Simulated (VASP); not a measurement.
# How long does PBE0 take for PuRu?

The system is a crystal of composition PuRu. A run at the PBE0-D4 level (2 atoms, 4×4×4 k mesh) finished in 64 min in VASP, with 1 MPI rank on an Intel Xeon Platinum 8375C (Ice Lake).

Cell: 2 atoms, space group Pm-3m, edges of 3.408 Å, angles of 90°, 19.79 Å³ per atom. Single points with populations, computed with VASP 6.6.1. Settings: spin-polarised.

| Method | Basis | k mesh | Gap (eV) | Pressure (GPa) | Net moment (μB) | Wall time | Hardware | Notes |
| --- | --- | --- | --- | --- | --- | --- | --- | --- |
| PBE | PAW (Pu, Ru_pv), 500 eV | 11×11×11 | none | −3.3 | 4.31 | 2.0 min | 1 MPI rank, AMD EPYC 7R13 (Zen 3) |  |
| r²SCAN | PAW (Pu, Ru_pv), 800 eV | 11×11×11 | none | −1.5 | 4.22 | 6.1 min | 1 MPI rank, Intel Xeon 6975P-C (Granite Rapids) | also field gradients |
| PBE0-D4 | PAW (Pu, Ru_pv), 400 eV | 4×4×4 | none | −5.9 | 4.97 | 64 min | 1 MPI rank, Intel Xeon Platinum 8375C (Ice Lake) |  |

No ratio to PBE is drawn for r²SCAN or PBE0-D4, since the runs differ in hardware and settings. The times of r²SCAN and PBE0-D4 include a first step with PBE, which took 91 s and 40 s. A busy host probably lengthened the run of PBE.

Each step of the PBE0-D4 run was launched with `mpirun -np 1 vasp_std > vasp.out`.

Times are wall-clock times, each measured once on a shared host, where other jobs can slow it. The 4×4×4 mesh is coarse, and a denser one would cost more. Some runs may not have reached the lowest state. The results hold for the settings shown, and need not be converged.
